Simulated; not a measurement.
What PBE and CCSD(T) cost for BNH3

BNH3 has 5 atoms, and is taken here with a charge of −1 and with spin multiplicity 1. A run at the CCSD(T)/def2-TZVPPD level (125 basis functions) took 4.4 s, on 2 threads of an AMD EPYC 7R13 (Zen 3).

Neighbour distances: B–N 1.42 Å, N–H 1.00 to 1.02 Å, B–H 1.24 Å. Single points, run with an electronic-structure code. Settings: def2-TZVPPD (125 functions). Hardware for each run: 2 threads of an AMD EPYC 7R13 (Zen 3).

Method     Energy (hartree)  Correlation energy (hartree)  HOMO–LUMO gap (eV)  Wall time  Notes
PBE-D4     −81.27561         –                             –                   0.90 s
r²SCAN-D4  −81.33079         –                             –                   1.6 s
B3LYP-D4   −81.40069         –                             –                   1.1 s
PBE0-D4    −81.27994         –                             2.38                1.1 s
ωB97M-V    −81.34344         –                             –                   4.5 s
CCSD(T)    −81.20633         −0.37570                      –                   4.4 s      2 frozen orbitals

On like hardware and at like settings, ωB97M-V took about 2.9 times as long as r²SCAN-D4, and CCSD(T) about 2.8 times. The highest filled level lies above zero in at least one run, where the extra charge is then held only by the finite basis.

The CCSD(T) run was launched with:
    dft run in.yaml --threads 2 --pin off --events-out ev --progress --plain --max-ram 4352MiB

Times are wall-clock times, each measured once on a shared host, where other jobs can slow it. The program was a development build of December 2026, and later builds may differ in speed. Unless noted, its times include a search for a lower state from other starts. The results hold for the settings shown, and need not be converged.
